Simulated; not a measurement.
# The cost of calculations on SnSi2H2F

SnSi2H2F (SMILES F[Si+]=[SnH][SiH]) has 6 atoms, and is taken here with a charge of +1 and with spin multiplicity 1. A run at the r²SCAN-D4/def2-SVP level (86 basis functions) needed 6.0 s, on 1 thread of an AMD EPYC (Zen 3). Every run below took under ten seconds.

Neighbour distances: Sn–Si 2.67 to 2.73 Å, Si–F 1.61 Å, Sn–H 2.00 Å, Si–H 1.51 Å. Single points, run with an electronic-structure code. Each one ran with 1 thread of an AMD EPYC (Zen 3).
- r²SCAN-D4 (def2-SVP, 86 functions; no search from other starts; core potential): 6.0 s; energy −893.71387 hartree, HOMO–LUMO gap 1.67 eV
- HF (STO-3G, 52 functions): 2.3 s; energy −6633.43470 hartree

No cost ratio is given, since the runs differ in settings.

The r²SCAN-D4/def2-SVP run was launched with `dft run input.yaml --threads 1 --pin off --max-ram 2610MiB --events-out events.jsonl --progress --plain --runs-dir runs`.

Times are wall-clock times, each measured once on a host shared with other jobs, which makes it rough. The program was a development build of December 2026, and later builds may differ in speed. Unless noted, its times include a search for a lower state from other starts. Results belong to these settings; their convergence is not shown here.
